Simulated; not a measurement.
# How long does r²SCAN take for BSiN2H2?

BSiN2H2 (SMILES N=B[N+]#[SiH]) has 6 atoms, and is taken here with a charge of +1 and with spin multiplicity 1. A run at the r²SCAN-D4/def2-SVP level (70 basis functions) took 1.8 s, on 2 threads of an Intel Xeon at 2.5 GHz (Skylake/Cascade Lake). Every run below took under ten seconds.

Neighbour distances: Si–N 1.58 Å, B–N 1.24 to 1.40 Å, Si–H 1.44 Å, N–H 0.99 Å. Single points, computed with an electronic-structure code. Each one ran with 2 threads of an Intel Xeon at 2.5 GHz (Skylake/Cascade Lake).

| Method | Basis | Energy (hartree) | HOMO–LUMO gap (eV) | Wall time | Notes |
| --- | --- | --- | --- | --- | --- |
| r²SCAN-D4 | def2-SVP (70 functions) | −424.41257 | 2.30 | 1.8 s | no search from other starts |
| HF | STO-3G (26 functions) | −418.34277 | – | 0.27 s |  |

No ratio is drawn from the two times, since the runs differ in settings.

The r²SCAN-D4/def2-SVP run was launched with `dft run input.yaml --threads 2 --pin off --max-ram 4350MiB --events-out events.jsonl --progress --plain --runs-dir runs`.

Each time is the wall time of a single run on a shared host, where other jobs can slow it. The times of the program are those of a development build of December 2026. Unless noted, its times include a search for a lower state from other starts. The results hold for the settings shown, and need not be converged.
